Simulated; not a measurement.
# How long does CCSD(T) take for C2H8O2Zr?

C2H8O2Zr has 13 atoms, and is taken here as neutral and with spin multiplicity 3, which need not be its ground state. A run at the CCSD(T)/def2-SVP level (127 basis functions) needed 3.5 min, on 2 threads of an Arm Neoverse V1.

Neighbour distances: Zr–O 1.93 Å, Zr–C 2.40 Å, O–H 0.96 Å, C–H 1.10 to 1.11 Å. Single points, computed with an electronic-structure code. Settings: unrestricted; core potential. Hardware for each run: 2 threads of an Arm Neoverse V1.
- MP2 (def2-TZVPP, 292 functions; 4 frozen orbitals): 32 s; energy −277.96776 hartree, correlation energy −1.18949 hartree
- CCSD(T) (def2-SVP, 127 functions; 4 frozen orbitals): 3.5 min; energy −277.47205 hartree, correlation energy −0.98580 hartree

No ratio is drawn from the two times, since the runs differ in settings.

Another geometry was used too. Neighbour distances: Zr–O 1.92 Å, Zr–C 2.23 Å, O–H 0.96 Å, C–H 1.10 to 1.11 Å. Single point, computed with an electronic-structure code. Settings: def2-SVPD (184 functions); unrestricted; core potential. PBE0 took 19 s on 2 threads of an Arm Neoverse V1. Result: energy −278.05676 hartree.

The CCSD(T)/def2-SVP run was launched with `dft run input.yaml --threads 2 --pin off --max-ram 6090MiB --events-out events.jsonl --progress --plain --runs-dir runs`.

Each time is the wall time of a single run on a host shared with other jobs, which makes it rough. The program was a development build of December 2026, and later builds may differ in speed. Unless noted, its times include a search for a lower state from other starts. The results hold for the settings shown, and need not be converged.
